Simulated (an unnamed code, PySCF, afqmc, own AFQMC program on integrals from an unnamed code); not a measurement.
# What PBE cost for NH4

NH4 has 5 atoms, and is taken here as neutral and with spin multiplicity 2.

Neighbour distances: N–H 1.01 to 1.13 Å. No bond of normal length joins NH3 and H, which come within 0.90 Å. The geometry need not be a minimum. Single points, run with the unnamed code.

| Method | Basis | Energy (hartree) | Correlation energy (hartree) | Wall time | Hardware | Notes |
| --- | --- | --- | --- | --- | --- | --- |
| PBE | 6-31G (17 functions) | −56.93390 | – | 0.39 s | 1 thread, Arm Neoverse V1 | unrestricted |
| r²SCAN | 6-31G (17 functions) | −56.97344 | – | 0.87 s | 1 thread, Arm Neoverse V1 | unrestricted |
| HF | 6-31G (17 functions) | −56.61673 | – | 0.09 s | 1 thread, Arm Neoverse V1 | unrestricted |
| HSE06 | 6-31G (17 functions) | −56.93289 | – | 0.57 s | 1 thread, Arm Neoverse V1 | unrestricted |
| PBE0 | 6-31G (17 functions) | −56.93609 | – | 0.42 s | 1 thread, Arm Neoverse V1 | unrestricted |
| ωB97M-V | 6-31G (17 functions) | −56.95982 | – | 2.0 s | 1 thread, Arm Neoverse V1 | unrestricted |
| B2PLYP | 6-31G (17 functions) | −56.91336 | – | 0.48 s | 1 thread, Arm Neoverse V1 | 1 frozen orbital; unrestricted |
| MP2 | 6-31G* (23 functions) | −56.81642 | −0.18742 | 0.30 s | 1 thread, Arm Neoverse V1 | no frozen orbitals; restricted open-shell; also forces |
| RPA@PBE | 6-31G (17 functions) | −56.82094 | −0.21517 | 0.54 s | 1 thread, Arm Neoverse V1 | 1 frozen orbital; unrestricted |
| SC-NEVPT2(3,3) | 6-31G (17 functions) | −56.74103 | – | 0.15 s | 1 thread, Arm Neoverse V1 | frozen core; restricted open-shell |
| CCSD(T) | 6-31G (17 functions) | −56.75467 | −0.13794 | 0.36 s | 1 thread, Arm Neoverse V1 | 1 frozen orbital; unrestricted |
| CCSD(T) | def2-QZVPP (177 functions) | −56.96656 | −0.28513 | 8.5 s | 1 × NVIDIA H100 + 1 thread, AMD EPYC 7R13 (Zen 3) | 1 frozen orbital; unrestricted |
| CCSDT | 6-31G (17 functions) | −56.75491 | −0.13818 | 1.1 s | 1 thread, Arm Neoverse V1 | 1 frozen orbital; unrestricted |
| CCSDT(Q) | 6-31G (17 functions) | −56.75522 | −0.13850 | 2.4 s | 1 thread, Arm Neoverse V1 | 1 frozen orbital; unrestricted |
| CCSDTQ | 6-31G (17 functions) | −56.75521 | −0.13848 | 23 s | 1 thread, Arm Neoverse V1 | 1 frozen orbital; unrestricted |
| full CI | 6-31G (17 functions) | −56.75523 | – | 28 s | 1 thread, Arm Neoverse V1 | 1 frozen orbital; restricted open-shell |

No ratio to PBE/6-31G is drawn for the higher levels, because of different hardware or settings or searches for a lower state. CCSDTQ/6-31G lies 0.54 millihartree below CCSD(T)/6-31G.

The geometry is the same as above. Single point, run with afqmc (an in-house AFQMC program). Settings: cc-pVTZ (86 functions); unrestricted; 9 correlated electrons; integrals made beforehand. AFQMC/HF (phaseless, with the HF trial state; statistical error 0.85 millihartree) result: energy −56.94530 hartree.

Another geometry was used too. Neighbour distances: N–H 1.02 Å. No bond of normal length joins NH3 and H, which come within 2.40 Å. Single points, run with PySCF 2.14.0 (with in-house routines). Settings: unrestricted. Each run used 1 thread of an Intel Xeon Platinum 8488C (Sapphire Rapids).

| Method | Basis | Energy (hartree) | Correlation energy (hartree) | Dipole (D) | Notes |
| --- | --- | --- | --- | --- | --- |
| HF | jun-cc-pV(T+d)Z (95 functions) | −56.71547 | – | 1.96 | density fitting |
| M06-2X | ma-def2-TZVP (59 functions) | −57.04617 | – | 2.11 | density fitting |
| MP2 | jun-cc-pV(T+d)Z (95 functions) | −56.95505 | −0.23957 | – | 1 frozen orbital |
| CCSD(T) | jun-cc-pV(T+d)Z (95 functions) | −56.97595 | −0.26047 | – | 1 frozen orbital |

No ratio to HF/jun-cc-pV(T+d)Z is drawn for M06-2X/ma-def2-TZVP, MP2/jun-cc-pV(T+d)Z or CCSD(T)/jun-cc-pV(T+d)Z, since the runs differ in settings. MP2/jun-cc-pV(T+d)Z gives 92 % of the correlation energy of CCSD(T)/jun-cc-pV(T+d)Z.

The AFQMC/HF/cc-pVTZ run was launched with `afqmc ham --method phaseless --trial hf --walkers 1800 --populations 20 --least-time 40 --time-step 0.005 --steps-per-block 20 --equilibration-blocks 112 --max-blocks 4000 --target-error 0.0009000000000000001 --factor-cut 1e-05 --start spin_pure --seed 796 --taylor-order 6`.

Times are wall-clock times, each measured once on a shared host, where other jobs can slow it. Other jobs may have used the GPU too. The times of the unnamed code are those of a development build of December 2026. Unless noted, its times include a search for a lower state from other starts. The results hold for the settings shown, and need not be converged.
